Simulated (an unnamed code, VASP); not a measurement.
NbBSe4: results and run times by method

The system is a crystal of composition NbBSe4. A relaxation of cell and atoms at the r²SCAN+rVV10 level (6 atoms, 4×4×8 k mesh) needed 1.9 min in the unnamed code, on 2 threads of an Arm Neoverse V2.

Starting cell: 6 atoms, space group Cmmm, edges of 6.359, 6.359 and 3.166 Å, angles of 90°, 90° and 79.4°, 20.97 Å³ per atom. Relaxation of cell and atoms, run with the unnamed code. Further output: fields on a grid. Settings: plane waves to 500 eV with PAW; a 4×4×8 k mesh; no spin polarisation. r²SCAN+rVV10 took 1.9 min on 2 threads of an Arm Neoverse V2. Result: relaxed volume 22.07 Å³/atom, gap 0.27 eV.

The cell is the same as at the start above. Single point with forces and stress, computed with VASP 6.6.1. Settings: plane waves to 500 eV with PAW (B, Nb_sv, Se); a 4×4×6 k mesh; no spin polarisation; PBEsol. Result: no gap, pressure 0.1 GPa, largest force 0.038 eV/Å.

The r²SCAN+rVV10 run was launched with:
    dft run input.yaml --threads 2 --pin off --max-ram 2211MiB --backend cpu --events-out ev --progress --plain --runs-dir out

Times are wall-clock times, each measured once on a shared host, where other jobs can slow it. The times of the unnamed code are those of a development build of December 2026. Gaps are read on the k mesh, which can miss the band edges. The results hold for the settings shown, and need not be converged.
